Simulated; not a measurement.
# How long does CCSD(T) take for OsO2?

OsO2 has 3 atoms, and is taken here with a charge of −1 and with spin multiplicity 4, which need not be its ground state. A run at the CCSD(T)/def2-TZVPPD level (139 basis functions) took 20 s, on 4 threads of an Arm Neoverse V2, building on an earlier run.

Neighbour distances: Os–O 1.74 Å. Single points, computed with an electronic-structure code. Settings: unrestricted; core potential; started from an earlier run. Each run used 4 threads of an Arm Neoverse V2.

| Method | Basis | Energy (hartree) | Correlation energy (hartree) | Wall time | Notes |
| --- | --- | --- | --- | --- | --- |
| LDA | def2-TZVPD (123 functions) | −240.05981 | – | 0.75 s | no search from other starts |
| PBE-D4 | def2-TZVPD (123 functions) | −241.15150 | – | 1.4 s | no search from other starts |
| r²SCAN-D4 | def2-TZVPD (123 functions) | −241.21905 | – | 3.5 s | no search from other starts |
| HF | def2-TZVPD (123 functions) | −239.62729 | – | 1.4 s | no search from other starts |
| B3LYP-D4 | def2-TZVPD (123 functions) | −241.26785 | – | 3.6 s | no search from other starts |
| HSE06-D4 | def2-TZVPD (123 functions) | −241.05142 | – | 2.0 s | no search from other starts |
| PBE0-D4 | def2-TZVPD (123 functions) | −241.05796 | – | 3.4 s |  |
| PBE-QIDH | def2-TZVPD (123 functions) | −240.87820 | – | 3.7 s | 2 frozen orbitals; no search from other starts |
| MP2 | def2-TZVPD (123 functions) | −240.57277 | −0.94547 | 1.2 s | 2 frozen orbitals; no search from other starts |
| RPA@PBE | def2-TZVPD (123 functions) | −240.87555 | −1.32079 | 2.5 s | 2 frozen orbitals; no search from other starts |
| CCSD(T) | def2-TZVPPD (139 functions) | −240.68878 | −1.05403 | 20 s | 2 frozen orbitals; no search from other starts |

No ratio to PBE-D4/def2-TZVPD is drawn for the higher levels, because of different settings or a start from an earlier run. The highest filled level lies above zero in at least one run, where the extra charge is then held only by the finite basis.

The CCSD(T)/def2-TZVPPD run was launched with `dft run in.yaml --threads 4 --pin off --events-out ev --progress --plain --max-ram 3916MiB`.

Each time is the wall time of a single run on a shared host, where other jobs can slow it. The program was a development build of December 2026, and later builds may differ in speed. Unless noted, its times include a search for a lower state from other starts. The results hold for the settings shown, and need not be converged.
